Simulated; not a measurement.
How long does CCSD(T) take for HSO?

HSO has 3 atoms, and is taken here with a charge of +1 and with spin multiplicity 1. A run at the CCSD(T)/def2-QZVPP level (157 basis functions) needed 12 s, on 1 thread of an Arm Neoverse V1.

Neighbour distances: S–O 1.50 Å, S–H 1.37 Å. Single points, run with an electronic-structure code. Settings: def2-QZVPP (157 functions). Each run used 1 thread of an Arm Neoverse V1.

Method   Energy (hartree)  Correlation energy (hartree)  Wall time  Notes
BLYP     −473.66430        –                             13 s       unrestricted
PBE      −473.41719        –                             12 s       unrestricted
B97M-V   −473.52340        –                             25 s       unrestricted
r²SCAN   −473.58845        –                             28 s       unrestricted
HF       −472.63801        –                             12 s       unrestricted
B3LYP    −473.67111        –                             9.0 s      unrestricted
PBE0     −473.43003        –                             17 s       unrestricted
ωB97M-V  −473.61018        –                             26 s       unrestricted
B2PLYP   −473.48599        –                             42 s       6 frozen orbitals; unrestricted
CCSD(T)  −473.09017        −0.47453                      12 s       6 frozen orbitals

No ratio to PBE is drawn for the higher levels, because of different settings or searches for a lower state. ⟨S²⟩ of the unrestricted determinant reaches 0.62, against 0.00 for a pure spin state.

The CCSD(T) run was launched with:
    dft run in.yaml --threads 1 --pin off --events-out ev --progress --plain --max-ram 2393MiB

Each time is the wall time of a single run on a host shared with other jobs, which makes it rough. The program was a development build of December 2026, and later builds may differ in speed. Unless noted, its times include a search for a lower state from other starts. Results belong to these settings; their convergence is not shown here.
